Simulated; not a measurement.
# Timings for Sr3Ti2O3: PBE and r²SCAN

The system is a crystal of composition Sr3Ti2O3. A run at the r²SCAN level (8 atoms, 6×6×6 k mesh) finished in 4.4 min, on 1 thread of an Arm Neoverse V1.

Cell: 8 atoms, space group R-3m, edges of 9.971 Å, angles of 33.1°, 32.94 Å³ per atom. Single points with forces, stress and populations, run with an electronic-structure code. Settings: a 6×6×6 k mesh; spin-polarised. Each one ran with 1 thread of an Arm Neoverse V1.
- PBE (plane waves to 420 eV with PAW; also DOS and fields on a grid): 3.9 min; no gap, pressure 0.0 GPa, largest force 0.005 eV/Å, net moment 4.54 μB
- r²SCAN (plane waves to 500 eV with PAW): 4.4 min; no gap, pressure −0.7 GPa, largest force 0.154 eV/Å, net moment 4.56 μB

No ratio is drawn from the two times, since the runs differ in settings.

The r²SCAN run was launched with `dft run input.yaml --threads 1 --pin off --max-ram 2560MiB --backend cpu --events-out ev --progress --plain --runs-dir out`.

Each time is the wall time of a single run on a host shared with other jobs, which makes it rough. The times of the program are those of a development build of December 2026. With spin, its times can include a search for a lower state. Some runs may not have reached the lowest state. The results hold for the settings shown, and need not be converged.
